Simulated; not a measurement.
# The cost of calculations on C10H10Cl2MoN

C10H10Cl2MoN has 24 atoms, and is taken here with a charge of −1 and with spin multiplicity 5, which need not be its ground state. A run at the PBE0-D4/def2-TZVP level (515 basis functions) finished in 15 s, on one NVIDIA H100 GPU and 2 threads of an AMD EPYC 7R13 (Zen 3). Every run below took under a minute.

Neighbour distances include: Mo–Cl 2.38 Å, Mo–N 2.19 Å, Mo–C 2.33 to 2.35 Å, C–N 1.35 Å. Single points, run with an electronic-structure code. Settings: def2-TZVP (515 functions); unrestricted; no search from other starts; density fitting; core potential. Hardware for each run: one NVIDIA H100 GPU and 2 threads of an AMD EPYC 7R13 (Zen 3).

| Method | Energy (hartree) | Wall time | Notes |
| --- | --- | --- | --- |
| PBE-D4 | −1429.89926 | 16 s | started from an earlier run |
| r²SCAN-D4 | −1430.52350 | 15 s | started from an earlier run |
| PBE0-D4 | −1429.97369 | 15 s |  |

No ratio to PBE-D4 is drawn for r²SCAN-D4 or PBE0-D4, because of different settings or a start from an earlier run. The highest filled level lies above zero in at least one run, where the extra charge is then held only by the finite basis.

The PBE0-D4 run was launched with `dft run in.yaml --threads 2 --pin off --events-out ev --progress --plain --max-ram 32768MiB --backend cuda --devices 0, --max-vram 18GiB`.

Each time is the wall time of a single run on a shared host, where other jobs can slow it. Other jobs may have used the GPU too. The program was a development build of December 2026, and later builds may differ in speed. The results hold for the settings shown, and need not be converged.
